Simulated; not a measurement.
# What PBE and CCSDT(Q) cost for SiP2H

SiP2H has 4 atoms, and is taken here as neutral and with spin multiplicity 2. A run at the CCSDT(Q)/cc-pVDZ level (59 basis functions) needed 8.4 min, on 1 thread of an Intel Xeon at 2.5 GHz. Every run below took under ten minutes.

Neighbour distances: Si–P 2.01 to 2.10 Å, P–H 1.43 Å. Single points, computed with an electronic-structure code. Settings: cc-pVDZ (59 functions); unrestricted. Hardware for each run: 1 thread of an Intel Xeon at 2.5 GHz.

| Method | Energy (hartree) | Correlation energy (hartree) | Wall time | Notes |
| --- | --- | --- | --- | --- |
| PBE | −972.27486 | – | 5.5 s |  |
| revPBE | −972.55176 | – | 4.7 s |  |
| r²SCAN | −972.65474 | – | 9.5 s |  |
| HF | −970.93006 | – | 26 s |  |
| B3LYP | −972.78138 | – | 5.5 s |  |
| PBE0 | −972.35085 | – | 6.5 s |  |
| ωB97M-V | −972.66369 | – | 20 s |  |
| B2PLYP | −972.33755 | – | 12 s | 15 frozen orbitals |
| MP2 | −971.20476 | −0.27470 | 5.5 s | 15 frozen orbitals; no search from other starts; also forces |
| RPA@PBE | −971.42481 | −0.53906 | 8.5 s | 15 frozen orbitals |
| CCSD(T) | −971.27753 | −0.34747 | 91 s | 15 frozen orbitals |
| CCSDT(Q) | −971.28296 | −0.35290 | 8.4 min | 15 frozen orbitals |

No ratio to PBE is drawn for the higher levels, because of different settings or searches for a lower state. ⟨S²⟩ of the unrestricted determinant reaches 1.36, against 0.75 for a pure spin state. CCSDT(Q) lies 5.43 millihartree below CCSD(T). The T1 diagnostic reaches 0.070, so coupled cluster is less dependable here than usual. A busy host probably lengthened the run of HF.

Another geometry was used too. Neighbour distances: Si–P 2.06 to 2.11 Å, P–H 1.41 Å. The geometry need not be a minimum. Single points, run with an electronic-structure code. Each run used 1 thread of an Intel Xeon at 2.5 GHz.

| Method | Basis | Energy (hartree) | Wall time | Notes |
| --- | --- | --- | --- | --- |
| PBE | cc-pVDZ (59 functions) | −972.27498 | 6.0 s | unrestricted |
| MRCISD+Q(11,7) | 6-31G (41 functions) | −970.95974 | 11 s | frozen core; restricted open-shell |

No ratio is drawn from the two times, since the runs differ in settings.

The CCSDT(Q)/cc-pVDZ run was launched with `dft run in.yaml --threads 1 --pin off --events-out ev --progress --plain --max-ram 2393MiB`.

Times are wall-clock times, each measured once on a host shared with other jobs, which makes it rough. The times of the program are those of a development build of December 2026. Unless noted, its times include a search for a lower state from other starts. Results belong to these settings; their convergence is not shown here.
